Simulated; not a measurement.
# The cost of calculations on AlSiH3F2

AlSiH3F2 has 7 atoms, and is taken here with a charge of +1 and with spin multiplicity 2. A run at the r²SCAN0-D3(BJ)-ATM/6-31++G** level (98 basis functions) finished in 14 s, on 2 threads of an Intel Xeon at 2.5 GHz.

Neighbour distances: Al–Si 2.48 Å, Si–F 1.60 Å, Si–H 1.49 Å, Al–H 1.59 Å. Single point with forces, run with an electronic-structure code. Settings: 6-31++G** (98 functions); unrestricted. r²SCAN0-D3(BJ)-ATM took 14 s on 2 threads of an Intel Xeon at 2.5 GHz. Result: energy −732.94282 hartree.

Another geometry was used too. Neighbour distances: Al–Si 2.78 Å, Si–F 1.79 Å, Si–H 1.67 Å, Al–H 1.78 Å. The geometry need not be a minimum. Single point, computed with an electronic-structure code. Settings: def2-mTZVP (91 functions); restricted open-shell. LDA took 6.0 s on 2 threads of an Intel Xeon at 2.5 GHz. Result: energy −729.66307 hartree.

The r²SCAN0-D3(BJ)-ATM/6-31++G** run was launched with `dft run in.yaml --threads 2 --pin off --events-out ev --progress --plain --max-ram 4352MiB`.

Each time is the wall time of a single run on a shared host, where other jobs can slow it. The times of the program are those of a development build of December 2026. Unless noted, its times include a search for a lower state from other starts. The results hold for the settings shown, and need not be converged.
